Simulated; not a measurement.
What PBEsol and HSE06 cost for Al32P31Cl

The system is a supercell of composition Al32P31Cl. A run at the HSE06 level (64 atoms, 1×1×1 shifted k mesh) finished in 2.7 min, on 7 threads of an Arm Neoverse V2.

Cell: 64 atoms, edges of 10.940 Å, angles of 90°, 20.46 Å³ per atom. Single point with forces, populations and analysis of states, computed with an electronic-structure code. Settings: plane waves to 420 eV with PAW; a 1×1×1 shifted k mesh; no spin polarisation; symmetry off. HSE06 took 2.7 min on 7 threads of an Arm Neoverse V2. Result: largest force 0.079 eV/Å.

At one k point in this cell, the results of HSE06 may be off.

Starting cell: 64 atoms, edges of 10.940 Å, angles of 90°, 20.46 Å³ per atom. Its atoms' positions may differ from those above. Relaxation of the atoms, computed with an electronic-structure code. Further output: populations. Settings: plane waves to 420 eV with PAW; a 1×1×1 shifted k mesh; no spin polarisation; symmetry off. PBEsol took 50 s on 7 threads of an Arm Neoverse V2. Result: gap 0.41 eV.

The HSE06 run was launched with:
    dft run in.yaml --threads 7 --pin off --max-ram 13300MiB --runs-dir r --events-out ev --progress --plain

Each time is the wall time of a single run on a shared host, where other jobs can slow it. The times of the program are those of a development build of December 2026. Gaps lie between the cell's highest filled and lowest empty level on the k mesh. Results belong to these settings; their convergence is not shown here.
